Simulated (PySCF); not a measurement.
# BiNH3 at 3 levels of theory: results, times and hardware

BiNH3 has 5 atoms, and is taken here with a charge of +3 and with spin multiplicity 1. A run at the B3LYP level (55 basis functions) needed 1.9 s in PySCF, on 2 threads of an Arm Neoverse N1, building on an earlier run.

Neighbour distances: Bi–N 2.32 Å, N–H 1.05 Å. Single points with forces, computed with PySCF 2.14.0. Settings: Bi def2-SVP with ECP60, N def2-SVP, H def2-SVP (55 functions); density fitting; started from an earlier run.
- M06-L: 2.8 s on 2 threads of an Arm Neoverse N1; energy −269.76445 hartree, HOMO–LUMO gap 4.25 eV
- HF: 0.50 s on 2 threads of an Arm Neoverse V1; energy −268.26630 hartree, HOMO–LUMO gap 11.96 eV
- B3LYP: 1.9 s on 2 threads of an Arm Neoverse N1; energy −269.69044 hartree, HOMO–LUMO gap 5.22 eV

No ratio to M06-L is drawn for B3LYP, because of a start from an earlier run.

The B3LYP run was launched with `OMP_NUM_THREADS=2 python run.py`.

Times are wall-clock times, each measured once on a shared host, where other jobs can slow it. The results hold for the settings shown, and need not be converged.
